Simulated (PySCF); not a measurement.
How long does B3LYP take for C5H12O2Si?

C5H12O2Si (SMILES CO[SiH2]OCC1CC1) has 20 atoms, and is taken here as neutral and with spin multiplicity 1. An NMR calculation at the B3LYP/pcSseg-1 level (203 basis functions) needed 24 s in PySCF, on 1 thread of an Intel Xeon 6975P-C (Granite Rapids). Every run below took under a minute.

Neighbour distances include: Si–O 1.66 Å, C–O 1.40 to 1.41 Å, C–C 1.50 Å, Si–H 1.49 Å. NMR calculations, run with PySCF 2.14.0 (with in-house routines). Settings: pcSseg-1 (203 functions); density fitting. Each run used 1 thread of an Intel Xeon 6975P-C (Granite Rapids).

Method  Mean C shielding (ppm)  Mean H shielding (ppm)  HOMO–LUMO gap (eV)  Wall time  Notes
B3LYP   149.4                   28.89                   8.70                24 s
PBE0    155.2                   28.78                   9.22                26 s       also field gradients

No ratio is drawn from the two times, since the runs differ in settings.

Each time is the wall time of a single run on a host shared with other jobs, which makes it rough. Results belong to these settings; their convergence is not shown here.
